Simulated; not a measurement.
What PBE and CCSD(T) cost for Rb2F3

Rb2F3 has 5 atoms, and is taken here with a charge of −1 and with spin multiplicity 1. A run at the CCSD(T)/def2-TZVPD level (186 basis functions) needed 3.0 min, on 2 threads of an Arm Neoverse V2, building on an earlier run. Every run below took under five minutes.

Neighbour distances: Rb–Rb 5.21 Å, Rb–F 2.50 to 2.61 Å. Single points, run with an electronic-structure code. Settings: def2-TZVPD (186 functions); no search from other starts; core potential; started from an earlier run. Each one ran with 2 threads of an Arm Neoverse V2.

Method        Energy (hartree)  Correlation energy (hartree)  HOMO–LUMO gap (eV)  Wall time  Notes
PBE-D4        −347.80199        –                             2.84                4.3 s      also forces
r²SCAN-D4     −347.98469        –                             3.51                5.5 s
BHLYP-D4      −347.87939        –                             6.98                5.0 s
CAM-B3LYP-D4  −347.98510        –                             6.79                5.5 s
PBE0-D4       −347.78666        –                             4.98                4.6 s
CCSD(T)       −347.24253        −1.01377                      –                   3.0 min    3 frozen orbitals

No ratio to PBE-D4 is drawn for the higher levels, since the runs differ in settings.

The CCSD(T) run was launched with:
    dft run in.yaml --threads 2 --pin off --events-out ev --progress --plain --max-ram 4352MiB

Times are wall-clock times, each measured once on a host shared with other jobs, which makes it rough. The program was a development build of December 2026, and later builds may differ in speed. Results belong to these settings; their convergence is not shown here.
